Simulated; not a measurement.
# SiSbF: results and run times by method

SiSbF (SMILES [F][Sb]=[Si]) has 3 atoms, and is taken here as neutral and with spin multiplicity 1. A run at the r²SCAN-D4/def2-SVP level (58 basis functions) took 0.65 s, on 2 threads of an Intel Xeon 6975P-C (Granite Rapids). Every run below took under ten seconds.

Neighbour distances: Si–Sb 2.47 Å, Sb–F 2.11 Å. Single points, run with an electronic-structure code. Each one ran with 2 threads of an Intel Xeon 6975P-C (Granite Rapids).

| Method | Basis | Energy (hartree) | HOMO–LUMO gap (eV) | Wall time | Notes |
| --- | --- | --- | --- | --- | --- |
| r²SCAN-D4 | def2-SVP (58 functions) | −629.38037 | 1.23 | 0.65 s | no search from other starts; core potential |
| HF | STO-3G (41 functions) | −6634.87243 | – | 0.38 s |  |

No cost ratio is given, since the runs differ in settings.

The r²SCAN-D4/def2-SVP run was launched with `dft run input.yaml --threads 2 --pin off --max-ram 4350MiB --events-out events.jsonl --progress --plain --runs-dir runs`.

Each time is the wall time of a single run on a host shared with other jobs, which makes it rough. The program was a development build of December 2026, and later builds may differ in speed. Unless noted, its times include a search for a lower state from other starts. Results belong to these settings; their convergence is not shown here.
